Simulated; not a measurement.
# What PBE and PBE0 cost for CH3NSSn

CH3NSSn has 7 atoms, and is taken here as neutral and with spin multiplicity 1. A geometry optimisation at the PBE0-D4/def2-SVPD level (123 basis functions) finished in 2.4 min, on 1 thread of an Arm Neoverse N1.

Neighbour distances at the start include: Sn–N 2.52 Å, C–S 1.57 Å, C–N 1.23 Å, Sn–H 1.81 Å. Geometry optimisations, computed with an electronic-structure code. Settings: def2-SVPD (123 functions); core potential.
- PBE-D4: 72 s on 1 thread of an AMD EPYC (Zen 3); energy −706.64535 hartree, dipole 2.49 D
- BHLYP-D4: 3.3 min on 1 thread of an AMD EPYC (Zen 3); energy −706.79001 hartree, dipole 2.67 D
- PBE0-D4: 2.4 min on 1 thread of an Arm Neoverse N1; energy −706.67717 hartree, dipole 2.72 D

No ratio to PBE-D4 is drawn for BHLYP-D4 or PBE0-D4, because of different hardware or possibly different numbers of steps.

The PBE0-D4 run was launched with `dft run input.yaml --threads 1 --pin off --max-ram 2560MiB --backend cpu --events-out ev --progress --plain --runs-dir out`.

Each time is the wall time of a single run on a shared host, where other jobs can slow it. The program was a development build of December 2026, and later builds may differ in speed. Unless noted, its times include a search for a lower state from other starts. The results hold for the settings shown, and need not be converged.
